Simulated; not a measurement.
# What HF and r²SCAN cost for BSiAsH4

BSiAsH4 (SMILES [BH2-]1[Si][AsH2+]1) has 7 atoms, and is taken here as neutral and with spin multiplicity 1. A run at the r²SCAN-D4/def2-SVP level (84 basis functions) needed 4.8 s, on 1 thread of an AMD EPYC (Zen 3). Every run below took under ten seconds.

Neighbour distances include: Si–As 2.72 Å, B–As 2.27 Å, B–Si 1.93 Å, As–H 1.50 to 1.53 Å. Single points, computed with an electronic-structure code. Hardware for each run: 1 thread of an AMD EPYC (Zen 3).

| Method | Basis | Energy (hartree) | HOMO–LUMO gap (eV) | Wall time | Notes |
| --- | --- | --- | --- | --- | --- |
| r²SCAN-D4 | def2-SVP (84 functions) | −2552.08614 | 1.79 | 4.8 s | no search from other starts |
| HF | STO-3G (36 functions) | −2521.49338 | – | 0.66 s |  |

No ratio is drawn from the two times, since the runs differ in settings.

The r²SCAN-D4/def2-SVP run was launched with `dft run input.yaml --threads 1 --pin off --max-ram 2610MiB --events-out events.jsonl --progress --plain --runs-dir runs`.

Each time is the wall time of a single run on a host shared with other jobs, which makes it rough. The times of the program are those of a development build of December 2026. Unless noted, its times include a search for a lower state from other starts. Results belong to these settings; their convergence is not shown here.
